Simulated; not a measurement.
# Ge3: results and run times by method

Ge3 has 3 atoms, and is taken here with a charge of −1 and with spin multiplicity 2. A run at the PBE0-D4/def2-TZVPD level (162 basis functions) finished in 12 s, on 2 threads of an Intel Xeon Platinum 8488C (Sapphire Rapids), building on an earlier run. Every run below took under a minute.

Neighbour distances: Ge–Ge 2.32 Å. Single points, run with an electronic-structure code. Settings: def2-TZVPD (162 functions); unrestricted; no search from other starts; started from an earlier run. Each one ran with 2 threads of an Intel Xeon Platinum 8488C (Sapphire Rapids).

| Method | Energy (hartree) | Wall time |
| --- | --- | --- |
| PBE-D4 | −6230.12863 | 4.1 s |
| r²SCAN-D4 | −6231.02651 | 14 s |
| PBE0-D4 | −6230.27084 | 12 s |

No ratio to PBE-D4 is drawn for r²SCAN-D4 or PBE0-D4, because of a start from an earlier run. The highest filled level lies above zero in at least one run, where the extra charge is then held only by the finite basis.

The PBE0-D4 run was launched with `dft run in.yaml --threads 2 --pin off --events-out ev --progress --plain --max-ram 4352MiB`.

Times are wall-clock times, each measured once on a shared host, where other jobs can slow it. The program was a development build of December 2026, and later builds may differ in speed. The results hold for the settings shown, and need not be converged.
